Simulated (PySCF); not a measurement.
# The cost of calculations on C4H4BFO3

C4H4BFO3 (SMILES OB(O)c1ccc(F)o1) has 13 atoms, and is taken here as neutral and with spin multiplicity 1. An NMR calculation at the PBE0/pcSseg-1 level (173 basis functions) took 25 s in PySCF, on 1 thread of an Arm Neoverse V2. Every run below took under a minute.

Neighbour distances include: C–F 1.33 Å, C–O 1.33 to 1.36 Å, B–O 1.34 to 1.36 Å, C–C 1.36 to 1.41 Å. NMR calculations, computed with PySCF 2.14.0 (with in-house routines). Settings: density fitting. Hardware for each run: 1 thread of an Arm Neoverse V2.

| Method | Basis | Mean C shielding (ppm) | Mean H shielding (ppm) | HOMO–LUMO gap (eV) | Wall time | Notes |
| --- | --- | --- | --- | --- | --- | --- |
| HCTH407 | 6-31G (89 functions) | 75.7 | 28.07 | 4.38 | 17 s | also fields on a grid |
| PBE0 | pcSseg-1 (173 functions) | 52.1 | 26.42 | 6.21 | 25 s | also field gradients |

No ratio is drawn from the two times, since the runs differ in settings.

Times are wall-clock times, each measured once on a host shared with other jobs, which makes it rough. Results belong to these settings; their convergence is not shown here.
